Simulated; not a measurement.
# Timings for Li5: PBE, CCSD(T) and more

Li5 has 5 atoms, and is taken here with a charge of +1 and with spin multiplicity 3, which need not be its ground state. A run at the CCSD(T)/def2-TZVPP level (95 basis functions) took 6.5 s, on 4 threads of an Arm Neoverse V1, building on an earlier run. Every run below took under ten seconds.

Neighbour distances: Li–Li 2.88 to 3.04 Å. Single points, computed with an electronic-structure code. Settings: unrestricted. Hardware for each run: 4 threads of an Arm Neoverse V1.

| Method | Basis | Energy (hartree) | Correlation energy (hartree) | Wall time | Notes |
| --- | --- | --- | --- | --- | --- |
| LDA | def2-TZVP (70 functions) | −36.69219 | – | 0.45 s | no search from other starts; started from an earlier run |
| PBE | def2-TZVP (70 functions) | −37.26963 | – | 0.80 s | no search from other starts; started from an earlier run |
| B97M-V | def2-TZVP (70 functions) | −37.50417 | – | 2.9 s | no search from other starts; started from an earlier run |
| r²SCAN | def2-TZVP (70 functions) | −37.36004 | – | 1.8 s | no search from other starts; started from an earlier run |
| HF | STO-3G (25 functions) | −36.53563 | – | 0.15 s | no search from other starts |
| CAM-B3LYP | def2-TZVP (70 functions) | −37.30344 | – | 1.2 s | no search from other starts; started from an earlier run |
| PBE0 | def2-TZVP (70 functions) | −37.29194 | – | 1.7 s | started from an earlier run |
| B2PLYP | def2-TZVP (70 functions) | −37.33776 | – | 0.95 s | no frozen orbitals; no search from other starts; started from an earlier run |
| MP2 | def2-TZVP (70 functions) | −37.24489 | −0.17732 | 0.25 s | no frozen orbitals; no search from other starts; started from an earlier run |
| RPA@PBE | def2-TZVP (70 functions) | −37.46830 | −0.41434 | 1.1 s | no frozen orbitals; no search from other starts; started from an earlier run |
| CCSD(T) | def2-TZVPP (95 functions) | −37.30213 | −0.22920 | 6.5 s | no frozen orbitals; no search from other starts; started from an earlier run |

No ratio to PBE/def2-TZVP is drawn for the higher levels, because of different settings or a start from an earlier run. ⟨S²⟩ of the unrestricted determinant reaches 2.21, against 2.00 for a pure spin state. The T1 diagnostic reaches 0.055, so coupled cluster is less dependable here than usual.

The CCSD(T)/def2-TZVPP run was launched with `dft run in.yaml --threads 4 --pin off --events-out ev --progress --plain --max-ram 3916MiB`.

Times are wall-clock times, each measured once on a host shared with other jobs, which makes it rough. The program was a development build of December 2026, and later builds may differ in speed. Unless noted, its times include a search for a lower state from other starts. Results belong to these settings; their convergence is not shown here.
